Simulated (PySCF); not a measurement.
# The cost of calculations on C3H13ClF2Si6

C3H13ClF2Si6 (SMILES C=C[SiH]1[SiH]([SiH3])[SiH](Cl)[Si](C)(F)[SiH]1F) has 25 atoms, and is taken here as neutral and with spin multiplicity 1. An NMR calculation at the PBE0/pcSseg-1 level (318 basis functions) needed 3.0 min in PySCF, on 1 thread of an Intel Xeon Platinum 8488C (Sapphire Rapids). Every run below took under five minutes.

Neighbour distances include: Si–Cl 2.08 Å, Si–Si 2.32 to 2.38 Å, Si–F 1.63 to 1.64 Å, Si–C 1.89 to 1.90 Å. NMR calculations, computed with PySCF 2.14.0 (with in-house routines). Settings: pcSseg-1 (318 functions); density fitting. Hardware for each run: 1 thread of an Intel Xeon Platinum 8488C (Sapphire Rapids).

| Method | Mean C shielding (ppm) | Mean H shielding (ppm) | HOMO–LUMO gap (eV) | Wall time | Notes |
| --- | --- | --- | --- | --- | --- |
| B97-2 | 92.3 | 27.71 | 5.04 | 2.3 min | continuum solvent, tetrahydrofuran |
| PBE0 | 90.9 | 27.58 | 5.20 | 3.0 min | also field gradients and fields on a grid |

No cost ratio is given, since the runs differ in settings.

Times are wall-clock times, each measured once on a shared host, where other jobs can slow it. Results belong to these settings; their convergence is not shown here.
